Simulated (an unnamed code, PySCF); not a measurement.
# C5H6GaN at 3 levels of theory: results, times and hardware

C5H6GaN has 13 atoms, and is taken here as neutral and with spin multiplicity 1.

Neighbour distances include: Ga–N 2.24 Å, Ga–C 2.12 to 2.41 Å, C–N 1.16 Å, C–C 1.20 to 1.57 Å. Single points, run with the unnamed code. Each run used 4 threads of an Arm Neoverse V1.

| Method | Basis | Energy (hartree) | Wall time | Notes |
| --- | --- | --- | --- | --- |
| r²SCAN-D4 | def2-SVP (146 functions) | −2173.03708 | 2.0 s | no search from other starts |
| HF | STO-3G (54 functions) | −2144.99461 | 0.28 s |  |

No ratio is drawn from the two times, since the runs differ in settings.

Neighbour distances include: Ga–N 2.24 Å, Ga–C 2.12 to 2.41 Å, C–N 1.16 Å, C–C 1.20 to 1.57 Å. NMR calculation with field gradients, computed with PySCF 2.14.0 (with in-house routines). Settings: pcSseg-1 (173 functions); density fitting; PBE0. Result: mean C shielding 116.2 ppm, mean H shielding 28.33 ppm, HOMO–LUMO gap 5.94 eV.

The r²SCAN-D4/def2-SVP run was launched with `dft run input.yaml --threads 4 --pin off --max-ram 7830MiB --events-out events.jsonl --progress --plain --runs-dir runs`.

Each time is the wall time of a single run on a host shared with other jobs, which makes it rough. The times of the unnamed code are those of a development build of December 2026. Unless noted, its times include a search for a lower state from other starts. Results belong to these settings; their convergence is not shown here.
